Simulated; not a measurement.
# Timings for CdS5: PBE and r²SCAN

The system is a crystal of composition CdS5. A run at the r²SCAN level (12 atoms, 6×6×2 k mesh) finished in 60 s, on 1 thread of an Intel Xeon 6975P-C (Granite Rapids).

Cell: 12 atoms, space group P2_12_12, edges of 4.549, 5.121 and 17.023 Å, angles of 90°, 33.04 Å³ per atom. Single points with forces and stress, run with an electronic-structure code. Settings: no spin polarisation. Each one ran with 1 thread of an Intel Xeon 6975P-C (Granite Rapids).
- PBE (plane waves to 420 eV with PAW; 4×4×1 mesh): 8.3 s; gap 1.24 eV, pressure 0.0 GPa, largest force 0.004 eV/Å
- r²SCAN (plane waves to 500 eV with PAW; 6×6×2 mesh): 60 s; gap 1.61 eV, pressure −1.1 GPa, largest force 0.295 eV/Å

No ratio is drawn from the two times, since the runs differ in settings.

The r²SCAN run was launched with `dft run input.yaml --threads 1 --pin off --max-ram 2560MiB --backend cpu --events-out ev --progress --plain --runs-dir out`.

Times are wall-clock times, each measured once on a host shared with other jobs, which makes it rough. The times of the program are those of a development build of December 2026. Gaps are read on the k mesh, which can miss the band edges. The results hold for the settings shown, and need not be converged.
